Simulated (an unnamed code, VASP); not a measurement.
# YAgH4 at 2 levels of theory: results, times and hardware

The system is a periodic cell of composition YAgH4. A relaxation of cell and atoms at the r²SCAN+rVV10 level (6 atoms, 8×8×4 k mesh) took 61 min in VASP, with 1 MPI rank on an AMD EPYC (Zen 5).

Starting cell: 6 atoms, edges of 3.518, 3.518 and 6.494 Å, angles of 106°, 106° and 60°, 11.00 Å³ per atom. Relaxation of cell and atoms, run with VASP 6.6.1. Settings: plane waves to 550 eV with PAW (Ag, H, Y_sv); an 8×8×4 k mesh; no spin polarisation. r²SCAN+rVV10 took 61 min with 1 MPI rank on an AMD EPYC (Zen 5). Result: relaxed volume 11.50 Å³/atom, gap 0.53 eV.

The time of r²SCAN+rVV10 includes a first relaxation with PBE, which took 12 min.

Starting cell: 12 atoms, space group P1, edges of 6.985, 3.536 and 6.448 Å, angles of 106.3°, 105.9° and 59.5°, 10.83 Å³ per atom. Relaxation of cell and atoms, run with the unnamed code. Settings: plane waves to 420 eV with PAW; a 4×6×4 k mesh; no spin polarisation; PBEsol. Result: relaxed volume 11.74 Å³/atom, gap 0.60 eV.

Each step of the r²SCAN+rVV10 run was launched with `mpirun -np 1 vasp_std > vasp.out`.

Times are wall-clock times, each measured once on a shared host, where other jobs can slow it. Gaps are read on the k mesh, which can miss the band edges. Results belong to these settings; their convergence is not shown here.
